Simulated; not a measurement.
# Timings for C4H10CuNS: PBE, CCSD(T) and more

C4H10CuNS has 17 atoms, and is taken here as neutral and with spin multiplicity 1. A run at the CCSD(T)/def2-SVP level (169 basis functions) finished in 84 s, on 4 threads of an Arm Neoverse V1, building on an earlier run.

Neighbour distances include: Cu–S 2.21 Å, Cu–N 1.82 Å, C–S 1.84 to 1.85 Å, C–C 1.52 to 1.53 Å. Single points, run with an electronic-structure code. Settings: no search from other starts. Hardware for each run: 4 threads of an Arm Neoverse V1.

| Method | Basis | Energy (hartree) | Correlation energy (hartree) | HOMO–LUMO gap (eV) | Dipole (D) | Wall time | Notes |
| --- | --- | --- | --- | --- | --- | --- | --- |
| BLYP-D4 | def2-TZVP (297 functions) | −2252.05609 | – | 2.76 | – | 6.0 s | started from an earlier run |
| PBE-D4 | def2-TZVP (297 functions) | −2251.35969 | – | 2.76 | – | 6.0 s | started from an earlier run |
| r²SCAN-D4 | def2-TZVP (297 functions) | −2251.87657 | – | 3.10 | 5.91 | 13 s | started from an earlier run; also forces |
| HF | 6-31G (105 functions) | −2247.74646 | – | 10.57 | – | 1.2 s |  |
| LC-ωPBE | def2-TZVP (297 functions) | −2251.58280 | – | 9.78 | – | 7.0 s | started from an earlier run |
| PBE0-D4 | def2-TZVP (297 functions) | −2251.40745 | – | 4.81 | – | 10 s | started from an earlier run |
| ωB97M-V | def2-TZVP (297 functions) | −2251.81005 | – | 8.82 | – | 26 s | started from an earlier run |
| MP2 | def2-TZVP (297 functions) | −2249.81831 | −1.53234 | – | – | 10 s | 19 frozen orbitals; started from an earlier run |
| RPA@PBE | def2-TZVP (297 functions) | −2250.47983 | −2.30862 | – | – | 16 s | 19 frozen orbitals; started from an earlier run |
| CCSD(T) | def2-SVP (169 functions) | −2248.96880 | −1.29030 | – | – | 84 s | 19 frozen orbitals; started from an earlier run |

No ratio to PBE-D4/def2-TZVP is drawn for the higher levels, because of different settings or a start from an earlier run.

The CCSD(T)/def2-SVP run was launched with `dft run in.yaml --threads 4 --pin off --events-out ev --progress --plain --max-ram 4787MiB`.

Times are wall-clock times, each measured once on a host shared with other jobs, which makes it rough. The times of the program are those of a development build of December 2026. Results belong to these settings; their convergence is not shown here.
